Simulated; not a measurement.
# The cost of calculations on BN3H4

BN3H4 (SMILES [H]B=N[H].[H]N=N[H]) has 8 atoms, and is taken here as neutral and with spin multiplicity 1. A run at the r²SCAN-D4/def2-SVP level (76 basis functions) finished in 5.4 s, on 1 thread of an Intel Xeon at 2.5 GHz (Skylake/Cascade Lake). Every run below took under ten seconds.

Neighbour distances: N–N 1.21 Å, B–N 1.24 Å, N–H 0.99 to 1.04 Å, B–H 1.14 Å. No bond of normal length joins BNH2 and N2H2, which come within 2.52 Å. Single points, computed with an electronic-structure code. Each one ran with 1 thread of an Intel Xeon at 2.5 GHz (Skylake/Cascade Lake).
- r²SCAN-D4 (def2-SVP, 76 functions; no search from other starts): 5.4 s; energy −191.16890 hartree, HOMO–LUMO gap 2.95 eV
- HF (STO-3G, 24 functions): 1.0 s; energy −187.78908 hartree

No ratio is drawn from the two times, since the runs differ in settings. A busy host probably lengthened the run of r²SCAN-D4/def2-SVP.

The r²SCAN-D4/def2-SVP run was launched with `dft run input.yaml --threads 1 --pin off --max-ram 2610MiB --events-out events.jsonl --progress --plain --runs-dir runs`.

Each time is the wall time of a single run on a host shared with other jobs, which makes it rough. The program was a development build of December 2026, and later builds may differ in speed. Unless noted, its times include a search for a lower state from other starts. Results belong to these settings; their convergence is not shown here.
